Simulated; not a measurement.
# How long does CCSD(T) take for C5H7BO2?

C5H7BO2 (SMILES COC1=CB(O)C=C1) has 15 atoms, and is taken here as neutral and with spin multiplicity 1. A run at the CCSD(T)/def2-SVP level (147 basis functions) finished in 27 s, on 2 threads of an Intel Xeon 6975P-C (Granite Rapids). Every run below took under a minute.

Neighbour distances include: C–O 1.34 to 1.42 Å, B–O 1.35 Å, C–C 1.34 to 1.51 Å, B–C 1.56 to 1.60 Å. Single points, run with an electronic-structure code. Each one ran with 2 threads of an Intel Xeon 6975P-C (Granite Rapids).
- MP2 (def2-TZVPP, 346 functions; 8 frozen orbitals): 16 s; energy −369.34348 hartree, correlation energy −1.35960 hartree
- CCSD(T) (def2-SVP, 147 functions; 8 frozen orbitals): 27 s; energy −368.75874 hartree, correlation energy −1.19702 hartree

No ratio is drawn from the two times, since the runs differ in settings.

Another geometry was used too. Neighbour distances include: C–O 1.35 to 1.41 Å, B–O 1.33 Å, C–C 1.33 to 1.49 Å, B–C 1.56 to 1.60 Å. Single point, run with an electronic-structure code. Settings: def2-SVP (147 functions); no search from other starts. r²SCAN-D4 took 1.5 s on 2 threads of an Intel Xeon 6975P-C (Granite Rapids). Result: energy −369.56794 hartree, HOMO–LUMO gap 2.62 eV.

The CCSD(T)/def2-SVP run was launched with `dft run input.yaml --threads 2 --pin off --max-ram 5220MiB --events-out events.jsonl --progress --plain --runs-dir runs`.

Each time is the wall time of a single run on a host shared with other jobs, which makes it rough. The program was a development build of December 2026, and later builds may differ in speed. Unless noted, its times include a search for a lower state from other starts. Results belong to these settings; their convergence is not shown here.
